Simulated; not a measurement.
# Timings for InGeSiF2: HF and r²SCAN

InGeSiF2 (SMILES [F][In][Si](F)=[Ge]) has 5 atoms, and is taken here as neutral and with spin multiplicity 2. A run at the r²SCAN-D4/def2-SVP level (104 basis functions) took 3.3 s, on 2 threads of an Intel Xeon 6975P-C (Granite Rapids). Every run below took under a minute.

Neighbour distances: In–Si 2.92 Å, In–F 2.36 Å, Ge–Si 2.37 Å, Si–F 1.71 Å. Single points, run with an electronic-structure code. Settings: unrestricted. Each one ran with 2 threads of an Intel Xeon 6975P-C (Granite Rapids).
- r²SCAN-D4 (def2-SVP, 104 functions; no search from other starts; core potential): 3.3 s; energy −2755.81636 hartree
- HF (STO-3G, 64 functions): 9.9 s; energy −8216.18057 hartree

No cost ratio is given, since the runs differ in settings.

The r²SCAN-D4/def2-SVP run was launched with `dft run input.yaml --threads 2 --pin off --max-ram 4350MiB --events-out events.jsonl --progress --plain --runs-dir runs`.

Each time is the wall time of a single run on a shared host, where other jobs can slow it. The times of the program are those of a development build of December 2026. Unless noted, its times include a search for a lower state from other starts. Results belong to these settings; their convergence is not shown here.
